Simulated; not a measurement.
# The cost of calculations on MgRh2In

The system is a crystal of composition MgRh2In. A relaxation of cell and atoms at the r²SCAN level (4 atoms, 12×12×12 k mesh) needed 1.9 min, on 1 thread of an Arm Neoverse V1. Every run below took under five minutes.

Starting cell: 4 atoms, space group Fm-3m, edges of 4.495 Å, angles of 60°, 16.06 Å³ per atom. Relaxations of cell and atoms, run with an electronic-structure code. Settings: a 12×12×12 k mesh; no spin polarisation.
- PBE (plane waves to 420 eV with PAW): 30 s on 1 thread of an Intel Xeon Platinum 8259CL (Cascade Lake); relaxed volume 16.04 Å³/atom, no gap
- r²SCAN (plane waves to 500 eV with PAW): 1.9 min on 1 thread of an Arm Neoverse V1; relaxed volume 15.57 Å³/atom, no gap

No cost ratio is given, since the runs differ in hardware and settings.

The r²SCAN run was launched with `dft run input.yaml --threads 1 --pin off --max-ram 2560MiB --backend cpu --events-out ev --progress --plain --runs-dir out`.

Times are wall-clock times, each measured once on a shared host, where other jobs can slow it. The program was a development build of December 2026, and later builds may differ in speed. The results hold for the settings shown, and need not be converged.
